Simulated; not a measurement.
# What B97M-V and B2PLYP cost for CH7ISi2

CH7ISi2 (SMILES [SiH3][SiH2]CI) has 11 atoms, and is taken here as neutral and with spin multiplicity 3, which need not be its ground state. A run at the B2PLYP/def2-mTZVP level (120 basis functions) finished in 14 s, on 4 threads of an AMD EPYC 7B13 (Zen 3). Every run below took under a minute.

Neighbour distances include: C–I 2.14 Å, Si–Si 2.35 Å, Si–C 1.88 Å, Si–H 1.49 Å. Single points, run with an electronic-structure code. Settings: unrestricted. Each one ran with 4 threads of an AMD EPYC 7B13 (Zen 3).

| Method | Basis | Energy (hartree) | Wall time | Notes |
| --- | --- | --- | --- | --- |
| B97M-V | STO-3G (57 functions) | −7466.26603 | 6.5 s |  |
| B2PLYP | def2-mTZVP (120 functions) | −918.16591 | 14 s | 15 frozen orbitals; core potential |

No ratio is drawn from the two times, since the runs differ in settings.

The B2PLYP/def2-mTZVP run was launched with `dft run in.yaml --threads 4 --pin off --events-out ev --progress --plain --max-ram 10444MiB`.

Each time is the wall time of a single run on a host shared with other jobs, which makes it rough. The times of the program are those of a development build of December 2026. Unless noted, its times include a search for a lower state from other starts. The results hold for the settings shown, and need not be converged.
